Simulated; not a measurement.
# The cost of calculations on Si2PF2

Si2PF2 (SMILES F[Si]#P=[Si-]F) has 5 atoms, and is taken here with a charge of −1 and with spin multiplicity 1. A run at the CCSD(T)/def2-SVPD level (118 basis functions) took 12 s, on 2 threads of an Arm Neoverse V2. Every run below took under a minute.

Neighbour distances: Si–P 2.19 Å, Si–F 1.71 Å. Single points, run with an electronic-structure code. Hardware for each run: 2 threads of an Arm Neoverse V2.

| Method | Basis | Energy (hartree) | Correlation energy (hartree) | HOMO–LUMO gap (eV) | Wall time | Notes |
| --- | --- | --- | --- | --- | --- | --- |
| PBE0 | def2-TZVPD (209 functions) | −1119.73507 | – | 3.97 | 6.9 s | also forces |
| MP2 | def2-TZVPPD (224 functions) | −1118.58946 | −0.87216 | – | 6.0 s | 17 frozen orbitals |
| CCSD(T) | def2-SVPD (118 functions) | −1117.91277 | −0.75424 | – | 12 s | 17 frozen orbitals |

No ratio to PBE0/def2-TZVPD is drawn for MP2/def2-TZVPPD or CCSD(T)/def2-SVPD, since the runs differ in settings.

Another geometry was used too. Neighbour distances: Si–P 2.15 to 2.16 Å, Si–F 1.70 Å. Single point, run with an electronic-structure code. Settings: def2-SVPD (118 functions); no search from other starts. r²SCAN-D4 took 2.1 s on 2 threads of an Arm Neoverse V2. Result: energy −1119.57218 hartree, HOMO–LUMO gap 1.74 eV.

The CCSD(T)/def2-SVPD run was launched with `dft run input.yaml --threads 2 --pin off --max-ram 4350MiB --events-out events.jsonl --progress --plain --runs-dir runs`.

Times are wall-clock times, each measured once on a shared host, where other jobs can slow it. The times of the program are those of a development build of December 2026. Unless noted, its times include a search for a lower state from other starts. The results hold for the settings shown, and need not be converged.
